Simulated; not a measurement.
C3H6O3P2Ru: results and run times by method

C3H6O3P2Ru has 15 atoms, and is taken here as neutral and with spin multiplicity 1. A run at the CCSD(T)/def2-SVP level (181 basis functions) needed 8.0 s, on one NVIDIA H100 GPU and 2 threads of an AMD EPYC 7R13 (Zen 3), building on an earlier run.

Neighbour distances: Ru–P 2.32 to 2.33 Å, Ru–C 1.92 Å, C–O 1.17 Å, P–H 1.43 Å. Single points, computed with an electronic-structure code. Settings: no search from other starts; core potential; started from an earlier run. Hardware for each run: one NVIDIA H100 GPU and 2 threads of an AMD EPYC 7R13 (Zen 3).

Method     Basis                      Energy (hartree)  Correlation energy (hartree)  HOMO–LUMO gap (eV)  Dipole (D)  Wall time  Notes
LDA        def2-TZVP (336 functions)  −1116.17963       –                             3.21                –           9.0 s
PBE-D4     def2-TZVP (336 functions)  −1120.87916       –                             3.24                –           6.5 s
r²SCAN-D4  def2-TZVP (336 functions)  −1121.33795       –                             3.65                –           10 s
LC-ωPBE    def2-TZVP (336 functions)  −1121.05605       –                             9.75                –           8.5 s
PBE0-D4    def2-TZVP (336 functions)  −1120.85831       –                             5.20                0.24        11 s       also forces
MP2        def2-TZVP (336 functions)  −1119.58695       −2.11703                      –                   –           9.5 s      16 frozen orbitals
RPA@PBE    def2-TZVP (336 functions)  −1120.39871       −3.07633                      –                   –           12 s       16 frozen orbitals
CCSD(T)    def2-SVP (181 functions)   −1118.56063       −1.76786                      –                   –           8.0 s      16 frozen orbitals

No ratio to PBE-D4/def2-TZVP is drawn for the higher levels, because of different settings or a start from an earlier run.

The CCSD(T)/def2-SVP run was launched with:
    dft run in.yaml --threads 2 --pin off --events-out ev --progress --plain --max-ram 32768MiB --backend cuda --devices 0, --max-vram 18GiB

Each time is the wall time of a single run on a host shared with other jobs, which makes it rough. Other jobs may have used the GPU too. The times of the program are those of a development build of December 2026. Results belong to these settings; their convergence is not shown here.
